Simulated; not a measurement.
# What HF and r²SCAN cost for LiSi2H4

LiSi2H4 has 7 atoms, and is taken here with a charge of +1 and with spin multiplicity 1. A run at the r²SCAN-D4/def2-SVP level (65 basis functions) took 2.4 s, on 1 thread of an Arm Neoverse V1. Every run below took under ten seconds.

Neighbour distances: Si–Si 2.29 Å, Li–Si 2.62 Å, Si–H 1.50 to 1.51 Å. No bond of normal length joins LiSi2H2, H and H, which come within 0.83 Å. Single points, computed with an electronic-structure code. Each one ran with 1 thread of an Arm Neoverse V1.
- r²SCAN-D4 (def2-SVP, 65 functions; no search from other starts): 2.4 s; energy −588.29903 hartree
- HF (STO-3G, 27 functions): 0.12 s; energy −580.60098 hartree

No cost ratio is given, since the runs differ in settings.

The r²SCAN-D4/def2-SVP run was launched with `dft run input.yaml --threads 1 --pin off --max-ram 2610MiB --events-out events.jsonl --progress --plain --runs-dir runs`.

Each time is the wall time of a single run on a shared host, where other jobs can slow it. The program was a development build of December 2026, and later builds may differ in speed. Unless noted, its times include a search for a lower state from other starts. The results hold for the settings shown, and need not be converged.
